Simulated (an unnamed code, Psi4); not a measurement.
# InIF2 at 13 levels of theory: results, times and hardware

InIF2 (SMILES [F][In]([F])[I]) has 4 atoms, and is taken here as neutral and with spin multiplicity 1. A run at the CCSD(T)/def2-TZVPP level (162 basis functions) finished in 13 s in the unnamed code, on 4 threads of an Intel Xeon Platinum 8488C (Sapphire Rapids).

Neighbour distances: In–I 2.60 Å, In–F 1.93 Å. Single points, run with the unnamed code. Settings: core potential. Hardware for each run: 4 threads of an Intel Xeon Platinum 8488C (Sapphire Rapids).

| Method | Basis | Energy (hartree) | Correlation energy (hartree) | HOMO–LUMO gap (eV) | Dipole (D) | Wall time | Notes |
| --- | --- | --- | --- | --- | --- | --- | --- |
| BLYP-D4 | def2-TZVPP (162 functions) | −687.63419 | – | 3.27 | – | 0.90 s |  |
| revPBE-D4 | def2-TZVPP (162 functions) | −687.76286 | – | 3.48 | – | 0.80 s |  |
| B97M-V | def2-TZVPP (162 functions) | −687.64687 | – | 3.89 | – | 3.5 s |  |
| r²SCAN-D4 | def2-TZVPP (162 functions) | −687.84304 | – | 3.92 | 2.52 | 1.6 s | also forces |
| HSE06-D4 | def2-TZVPP (162 functions) | −687.54850 | – | 4.68 | – | 1.8 s |  |
| PBE0-D4 | def2-TZVPP (162 functions) | −687.55916 | – | 5.45 | – | 1.2 s |  |
| ωB97X-V | def2-TZVPP (162 functions) | −687.63249 | – | 9.77 | – | 3.1 s |  |
| PBE-QIDH | def2-TZVPP (162 functions) | −687.17720 | – | – | – | 2.1 s | 10 frozen orbitals |
| MP2 | def2-QZVPP (278 functions) | −686.64944 | −1.67904 | – | – | 4.4 s | 10 frozen orbitals |
| RPA@PBE | def2-TZVPP (162 functions) | −686.61391 | −1.72620 | – | – | 2.7 s | 10 frozen orbitals |
| CCSD(T) | def2-TZVPP (162 functions) | −686.21895 | −1.26176 | – | – | 13 s | 10 frozen orbitals |

With matching settings and hardware, PBE-QIDH/def2-TZVPP took about 0.61 times as long as B97M-V/def2-TZVPP, RPA@PBE/def2-TZVPP about 0.77 times and CCSD(T)/def2-TZVPP about 3.7 times. A ratio under one can come from fewer iterations or a quieter host. No ratio to B97M-V/def2-TZVPP is drawn for MP2/def2-QZVPP, since the runs differ in settings.

Neighbour distances: In–I 2.60 Å, In–F 1.93 Å. Single points, computed with Psi4 1.11. Settings: density fitting; core potential. Hardware for each run: 2 threads of an Intel Xeon at 2.5 GHz (Skylake/Cascade Lake).

| Method | Basis | Energy (hartree) | Correlation energy (hartree) | HOMO–LUMO gap (eV) | Dipole (D) | Notes |
| --- | --- | --- | --- | --- | --- | --- |
| PBE-D4 | def2-TZVPP (162 functions) | −687.54180 | – | 3.42 | 2.54 |  |
| r²SCAN-D4 | def2-TZVPP (162 functions) | −687.84303 | – | 3.93 | 2.55 |  |
| ωB97M-V | def2-TZVPP (162 functions) | −687.62012 | – | 9.54 | 2.58 |  |
| MP2 | def2-QZVPP (278 functions) | −686.64900 | −1.67875 | – | – | 10 frozen orbitals; density fitting for correlation |
| CCSD(T) | def2-TZVPP (162 functions) | −686.21918 | −1.26209 | – | – | 10 frozen orbitals; density fitting for correlation |

No ratio to PBE-D4/def2-TZVPP is drawn for the higher levels, since the runs differ in settings.

The CCSD(T)/def2-TZVPP (unnamed code) run was launched with `dft run in.yaml --threads 4 --pin off --events-out ev --progress --plain --max-ram 10444MiB`.

Times are wall-clock times, each measured once on a host shared with other jobs, which makes it rough. The unnamed code was a development build of December 2026, and later builds may differ in speed. Unless noted, its times include a search for a lower state from other starts. Results belong to these settings; their convergence is not shown here.
